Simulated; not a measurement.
# The cost of calculations on Zn48O47

The system is a supercell of composition Zn48O47 with a charge of +1 per cell. A run at the HSE06 level (95 atoms, 1×1×1 k mesh) took 2.0 min, on one NVIDIA H100 GPU and 4 threads of an AMD EPYC 7R13 (Zen 3).

Cell: 95 atoms, edges of 9.690, 11.189 and 10.429 Å, angles of 90°, 11.90 Å³ per atom. Single points with forces, populations and analysis of states, computed with an electronic-structure code. Settings: spin-polarised. Each one ran with one NVIDIA H100 GPU and 4 threads of an AMD EPYC 7R13 (Zen 3).

| Method | Basis | k mesh | Gap (eV) | Largest force (eV/Å) | Net moment (μB) | Wall time | Notes |
| --- | --- | --- | --- | --- | --- | --- | --- |
| PBE | PAW, 420 eV | 1×1×1 shifted | 0.40 | 0.238 | 1.00 | 14 s | symmetry off |
| PBEsol | PAW, 420 eV | 1×1×1 | 0.19 | 0.411 | 1.00 | 11 s |  |
| r²SCAN | PAW, 500 eV | 1×1×1 shifted | 0.71 | 0.051 | 1.00 | 20 s | symmetry off |
| HSE06 | PAW, 420 eV | 1×1×1 | 1.02 | 0.283 | 1.00 | 2.0 min |  |

No ratio to PBE is drawn for r²SCAN or HSE06, since the runs differ in settings. From PBEsol to HSE06 the gap goes from 0.19 to 1.02 eV.

The HSE06 run was launched with `dft run in.yaml --threads 4 --pin off --max-ram 61750MiB --runs-dir r --events-out ev --progress --plain --backend cuda --devices 0, --max-vram 37GiB`.

Each time is the wall time of a single run on a shared host, where other jobs can slow it. Other jobs may have used the GPU too. The times of the program are those of a development build of December 2026. With spin, its times can include a search for a lower state. Gaps lie between the cell's highest filled and lowest empty level on the k mesh. The results hold for the settings shown, and need not be converged.
